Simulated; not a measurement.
# What r²SCAN and CCSD(T) cost for Si2NH6SBr

Si2NH6SBr (SMILES S[SiH2]N[SiH2]Br) has 11 atoms, and is taken here as neutral and with spin multiplicity 1. A run at the CCSD(T)/def2-SVP level (130 basis functions) needed 12 s, on 2 threads of an Intel Xeon 6975P-C (Granite Rapids). Every run below took under a minute.

Neighbour distances include: Si–Br 2.25 Å, Si–S 2.15 Å, Si–N 1.73 to 1.75 Å, S–H 1.35 Å. Single points, run with an electronic-structure code. Hardware for each run: 2 threads of an Intel Xeon 6975P-C (Granite Rapids).

| Method | Basis | Energy (hartree) | Correlation energy (hartree) | Wall time | Notes |
| --- | --- | --- | --- | --- | --- |
| MP2 | def2-TZVPP (289 functions) | −3606.86976 | −0.90750 | 7.8 s | 25 frozen orbitals |
| CCSD(T) | def2-SVP (130 functions) | −3606.02627 | −0.79909 | 12 s | 25 frozen orbitals |

No ratio is drawn from the two times, since the runs differ in settings.

Another geometry was used too. Neighbour distances include: Si–Br 2.20 Å, Si–S 2.15 Å, Si–N 1.72 to 1.73 Å, S–H 1.32 Å. Single point, run with an electronic-structure code. Settings: def2-SVP (130 functions); no search from other starts. r²SCAN-D4 took 1.8 s on 2 threads of an Intel Xeon 6975P-C (Granite Rapids). Result: energy −3609.03150 hartree, HOMO–LUMO gap 5.84 eV.

The CCSD(T)/def2-SVP run was launched with `dft run input.yaml --threads 2 --pin off --max-ram 5220MiB --events-out events.jsonl --progress --plain --runs-dir runs`.

Times are wall-clock times, each measured once on a host shared with other jobs, which makes it rough. The times of the program are those of a development build of December 2026. Unless noted, its times include a search for a lower state from other starts. The results hold for the settings shown, and need not be converged.
